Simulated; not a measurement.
# How long does MP2 take for CH3FOS2?

CH3FOS2 (SMILES OC(F)SS) has 8 atoms, and is taken here as neutral and with spin multiplicity 1. A run at the MP2/def2-TZVPP level (219 basis functions) finished in 7.5 s, on 1 thread of an Arm Neoverse V2. Every run below took under a minute.

Neighbour distances include: S–S 2.08 Å, C–S 1.89 Å, C–F 1.39 Å, C–O 1.35 Å. Single points, run with an electronic-structure code. Hardware for each run: 1 thread of an Arm Neoverse V2.

| Method | Basis | Energy (hartree) | Correlation energy (hartree) | HOMO–LUMO gap (eV) | Dipole (D) | Wall time | Notes |
| --- | --- | --- | --- | --- | --- | --- | --- |
| PBE0 | def2-TZVPD (236 functions) | −1010.98870 | – | 6.04 | 0.87 | 17 s | also forces |
| MP2 | def2-TZVPP (219 functions) | −1010.09452 | −1.01049 | – | – | 7.5 s | 13 frozen orbitals |
| CCSD(T) | def2-SVP (93 functions) | −1009.37135 | −0.83417 | – | – | 9.3 s | 13 frozen orbitals |

No ratio to PBE0/def2-TZVPD is drawn for MP2/def2-TZVPP or CCSD(T)/def2-SVP, since the runs differ in settings.

Another geometry was used too. Neighbour distances include: S–S 2.04 Å, C–S 1.86 Å, C–F 1.38 Å, C–O 1.34 Å. Single point, run with an electronic-structure code. Settings: def2-SVP (93 functions); no search from other starts. r²SCAN-D4 took 3.0 s on 1 thread of an Arm Neoverse V2. Result: energy −1010.78862 hartree.

The MP2/def2-TZVPP run was launched with `dft run input.yaml --threads 1 --pin off --max-ram 2610MiB --events-out events.jsonl --progress --plain --runs-dir runs`.

Times are wall-clock times, each measured once on a host shared with other jobs, which makes it rough. The program was a development build of December 2026, and later builds may differ in speed. Unless noted, its times include a search for a lower state from other starts. Results belong to these settings; their convergence is not shown here.
